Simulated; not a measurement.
# The cost of calculations on Ti2Rh

The system is a crystal of composition Ti2Rh. A relaxation of cell and atoms at the r²SCAN level (3 atoms, 22×22×22 k mesh) finished in 7.6 min, on 1 thread of an Arm Neoverse V1. Every run below took under ten minutes.

Starting cell: 3 atoms, space group I4/mmm, edges of 5.361 Å, angles of 146.9°, 146.9° and 47.5°, 15.24 Å³ per atom. Relaxations of cell and atoms, run with an electronic-structure code. Settings: a 22×22×22 k mesh; no spin polarisation. Each run used 1 thread of an Arm Neoverse V1.
- PBE (plane waves to 420 eV with PAW): 5.1 min; relaxed volume 15.44 Å³/atom, no gap
- r²SCAN (plane waves to 500 eV with PAW): 7.6 min; relaxed volume 15.20 Å³/atom, no gap

No ratio is drawn from the two times, since the runs differ in settings.

The r²SCAN run was launched with `dft run input.yaml --threads 1 --pin off --max-ram 3072MiB --backend cpu --events-out ev --progress --plain --runs-dir out`.

Each time is the wall time of a single run on a host shared with other jobs, which makes it rough. The times of the program are those of a development build of December 2026. The results hold for the settings shown, and need not be converged.
